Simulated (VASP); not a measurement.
# Timings for Ni2I4: PBEsol and r²SCAN

The system is a slab of composition Ni2I4. A run at the r²SCAN level (6 atoms, 6×6×1 k mesh) took 13 min in VASP, with 1 MPI rank on an Intel Xeon 6975P-C (Granite Rapids).

Cell: 6 atoms, edges of 3.871, 3.871 and 28.117 Å, angles of 90°, 90° and 60°. Single point with forces, stress, populations and fields on a grid, run with VASP 6.6.1. Settings: plane waves to 520 eV with PAW (I, Ni); an 18×18×1 k mesh; spin-polarised. PBEsol took 21 min with 1 MPI rank on an AMD EPYC 9R45 (Zen 5). Result: no gap, net moment 3.96 μB.

Another structure of this composition: 6 atoms, edges of 3.895, 3.895 and 24.815 Å, angles of 90°, 90° and 120°. Single point with forces, stress, populations and fields on a grid, run with VASP 6.6.1. Settings: plane waves to 520 eV with PAW (I, Ni); a 6×6×1 k mesh; spin-polarised. r²SCAN took 13 min with 1 MPI rank on an Intel Xeon 6975P-C (Granite Rapids). Result: gap 1.04 eV, largest force 0.734 eV/Å.

The forces show that the atoms are well away from equilibrium.

The r²SCAN run was launched with `mpirun -np 1 vasp_std > vasp.out`.

Times are wall-clock times, each measured once on a shared host, where other jobs can slow it. Gaps lie between the cell's highest filled and lowest empty level on the k mesh. The results hold for the settings shown, and need not be converged.
